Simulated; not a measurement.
# Timings for C6H6O: r²SCAN, CCSD(T) and more

C6H6O (SMILES C=C1C=C(C)C1=O) has 13 atoms, and is taken here as neutral and with spin multiplicity 1. A run at the CCSD(T)/def2-SVP level (128 basis functions) finished in 56 s, on 2 threads of an Arm Neoverse N1.

Neighbour distances: C–O 1.21 Å, C–C 1.34 to 1.54 Å, C–H 1.10 to 1.11 Å. Single points, computed with an electronic-structure code. Each one ran with 2 threads of an Arm Neoverse N1.
- MP2 (def2-TZVPP, 301 functions; 7 frozen orbitals): 21 s; energy −306.78012 hartree, correlation energy −1.17526 hartree
- CCSD(T) (def2-SVP, 128 functions; 7 frozen orbitals): 56 s; energy −306.31078 hartree, correlation energy −1.05143 hartree

No cost ratio is given, since the runs differ in settings.

Another geometry was used too. Neighbour distances: C–O 1.20 Å, C–C 1.32 to 1.51 Å, C–H 1.07 to 1.09 Å. Single point, run with an electronic-structure code. Settings: def2-SVP (128 functions); no search from other starts. r²SCAN-D4 took 4.5 s on 2 threads of an Arm Neoverse N1. Result: energy −306.99565 hartree, HOMO–LUMO gap 3.74 eV.

The CCSD(T)/def2-SVP run was launched with `dft run input.yaml --threads 2 --pin off --max-ram 5220MiB --events-out events.jsonl --progress --plain --runs-dir runs`.

Times are wall-clock times, each measured once on a shared host, where other jobs can slow it. The program was a development build of December 2026, and later builds may differ in speed. Unless noted, its times include a search for a lower state from other starts. Results belong to these settings; their convergence is not shown here.
